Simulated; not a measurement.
# What PBE and MP2 cost for C7H5Cl3Ti

C7H5Cl3Ti has 16 atoms, and is taken here as neutral and with spin multiplicity 1. A run at the MP2/def2-SVP level (208 basis functions) finished in 6.0 s, on 4 threads of an Arm Neoverse V2, building on an earlier run.

Neighbour distances: Ti–Cl 2.20 Å, Ti–C 2.34 to 2.35 Å, C–C 1.21 to 1.43 Å, C–H 1.07 to 1.09 Å. Single points, run with an electronic-structure code. Settings: no search from other starts. Each run used 4 threads of an Arm Neoverse V2.

| Method | Basis | Energy (hartree) | Correlation energy (hartree) | HOMO–LUMO gap (eV) | Wall time | Notes |
| --- | --- | --- | --- | --- | --- | --- |
| PBE-D4 | def2-TZVP (403 functions) | −2499.03122 | – | 2.63 | 9.5 s | started from an earlier run |
| r²SCAN-D4 | def2-TZVP (403 functions) | −2499.87325 | – | 2.85 | 20 s | started from an earlier run |
| HF | 6-31G (139 functions) | −2494.74615 | – | 10.45 | 2.5 s |  |
| B3LYP-D4 | 6-31G (139 functions) | −2499.85371 | – | 3.99 | 4.6 s |  |
| r²SCAN0-D4 | def2-TZVP (403 functions) | −2499.78606 | – | 4.67 | 32 s | started from an earlier run |
| r²SCANh-D4 | def2-TZVP (403 functions) | −2499.83681 | – | 3.56 | 31 s | started from an earlier run |
| MP2 | def2-SVP (208 functions) | −2495.92897 | −1.66145 | – | 6.0 s | 27 frozen orbitals; started from an earlier run |

With matching settings and hardware, B3LYP-D4/6-31G took about 1.8 times as long as HF/6-31G. No ratio to HF/6-31G is drawn for r²SCAN0-D4/def2-TZVP, r²SCANh-D4/def2-TZVP or MP2/def2-SVP, since the runs differ in settings.

The MP2/def2-SVP run was launched with `dft run in.yaml --threads 4 --pin off --events-out ev --progress --plain --max-ram 6963MiB`.

Each time is the wall time of a single run on a host shared with other jobs, which makes it rough. The times of the program are those of a development build of December 2026. The results hold for the settings shown, and need not be converged.
